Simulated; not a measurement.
# What LDA and CCSD(T) cost for AlSiH3O

AlSiH3O (SMILES [O]1[AlH][SiH2]1) has 6 atoms, and is taken here as neutral and with spin multiplicity 1. A run at the CCSD(T)/def2-TZVPP level (157 basis functions) finished in 12 s, on 2 threads of an Arm Neoverse V1. Every run below took under a minute.

Neighbour distances include: Al–Si 2.27 Å, Si–O 1.69 Å, Al–O 1.74 Å, Si–H 1.49 Å. Single points, computed with an electronic-structure code. Hardware for each run: 2 threads of an Arm Neoverse V1.

| Method | Basis | Energy (hartree) | Correlation energy (hartree) | HOMO–LUMO gap (eV) | Dipole (D) | Wall time | Notes |
| --- | --- | --- | --- | --- | --- | --- | --- |
| LDA | def2-TZVPP (157 functions) | −606.25400 | – | 2.96 | – | 0.90 s |  |
| revPBE-D4 | def2-TZVPP (157 functions) | −608.89199 | – | 3.08 | – | 1.4 s |  |
| B97M-V | def2-TZVPP (157 functions) | −608.86768 | – | 3.39 | – | 6.5 s |  |
| r²SCAN-D4 | def2-TZVPP (157 functions) | −608.93021 | – | 3.48 | 1.56 | 3.6 s | also forces |
| CAM-B3LYP-D4 | def2-TZVPP (157 functions) | −609.00878 | – | 7.03 | – | 2.1 s |  |
| HSE06-D4 | def2-TZVPP (157 functions) | −608.68579 | – | 4.06 | – | 2.0 s |  |
| PBE0-D4 | def2-TZVPP (157 functions) | −608.70202 | – | 4.82 | – | 1.7 s |  |
| PBE-QIDH | def2-TZVPP (157 functions) | −608.51370 | – | – | – | 3.3 s | 11 frozen orbitals |
| MP2 | def2-QZVPP (287 functions) | −608.01565 | −0.46536 | – | – | 8.0 s | 11 frozen orbitals |
| RPA@PBE | def2-TZVPP (157 functions) | −608.22545 | −0.74148 | – | – | 3.3 s | 11 frozen orbitals |
| CCSD(T) | def2-TZVPP (157 functions) | −608.00575 | −0.47567 | – | – | 12 s | 11 frozen orbitals |

On like hardware and at like settings, PBE-QIDH/def2-TZVPP took about 2.3 times as long as revPBE-D4/def2-TZVPP, RPA@PBE/def2-TZVPP about 2.3 times and CCSD(T)/def2-TZVPP about 7.9 times. No ratio to revPBE-D4/def2-TZVPP is drawn for r²SCAN-D4/def2-TZVPP or MP2/def2-QZVPP, since the runs differ in settings.

The CCSD(T)/def2-TZVPP run was launched with `dft run in.yaml --threads 2 --pin off --events-out ev --progress --plain --max-ram 4352MiB`.

Times are wall-clock times, each measured once on a shared host, where other jobs can slow it. The program was a development build of December 2026, and later builds may differ in speed. Unless noted, its times include a search for a lower state from other starts. Results belong to these settings; their convergence is not shown here.
